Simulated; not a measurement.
# How long does CCSD(T) take for C6H9F?

C6H9F (SMILES C=C(C)CC(=C)F) has 16 atoms, and is taken here as neutral and with spin multiplicity 1. A run at the CCSD(T)/def2-SVP level (143 basis functions) took 31 s, on 4 threads of an Arm Neoverse V1.

Neighbour distances: C–F 1.35 Å, C–C 1.33 to 1.51 Å, C–H 1.09 to 1.11 Å. Single points, run with an electronic-structure code. Hardware for each run: 4 threads of an Arm Neoverse V1.

| Method | Basis | Energy (hartree) | Correlation energy (hartree) | Wall time | Notes |
| --- | --- | --- | --- | --- | --- |
| MP2 | def2-TZVPP (343 functions) | −333.21330 | −1.23969 | 9.0 s | 7 frozen orbitals |
| CCSD(T) | def2-SVP (143 functions) | −332.69552 | −1.10232 | 31 s | 7 frozen orbitals |

No ratio is drawn from the two times, since the runs differ in settings.

Another geometry was used too. Neighbour distances: C–F 1.36 Å, C–C 1.32 to 1.50 Å, C–H 1.07 to 1.09 Å. Single point, computed with an electronic-structure code. Settings: def2-SVP (143 functions); no search from other starts. r²SCAN-D4 took 2.0 s on 4 threads of an Arm Neoverse V1. Result: energy −333.41623 hartree.

The CCSD(T)/def2-SVP run was launched with `dft run input.yaml --threads 4 --pin off --max-ram 7830MiB --events-out events.jsonl --progress --plain --runs-dir runs`.

Times are wall-clock times, each measured once on a shared host, where other jobs can slow it. The times of the program are those of a development build of December 2026. Unless noted, its times include a search for a lower state from other starts. The results hold for the settings shown, and need not be converged.
